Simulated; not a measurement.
# The cost of calculations on NiB31P32

The system is a supercell of composition NiB31P32. A run at the HSE06 level (64 atoms, 1×1×1 shifted k mesh) needed 18 s, on one NVIDIA GB200 GPU and 8 threads of an Arm Neoverse V2.

Cell: 64 atoms, edges of 9.040 Å, angles of 90°, 11.54 Å³ per atom. Single points with forces, populations and analysis of states, computed with an electronic-structure code. Settings: a 1×1×1 shifted k mesh; spin-polarised; symmetry off. Hardware for each run: one NVIDIA GB200 GPU and 8 threads of an Arm Neoverse V2.
- r²SCAN (plane waves to 500 eV with PAW): 6.0 s; gap 0.34 eV, largest force 0.131 eV/Å, net moment 1.00 μB
- HSE06 (plane waves to 420 eV with PAW): 18 s; largest force 0.416 eV/Å

No ratio is drawn from the two times, since the runs differ in settings. At one k point in this cell, the results of HSE06 may be off.

The HSE06 run was launched with `dft run in.yaml --threads 8 --pin off --max-ram 118750MiB --runs-dir r --events-out ev --progress --plain --backend cuda --devices 0, --max-vram 170GiB`.

Times are wall-clock times, each measured once on a shared host, where other jobs can slow it. Other jobs may have used the GPU too. The times of the program are those of a development build of December 2026. With spin, its times can include a search for a lower state. Gaps lie between the cell's highest filled and lowest empty level on the k mesh. Results belong to these settings; their convergence is not shown here.
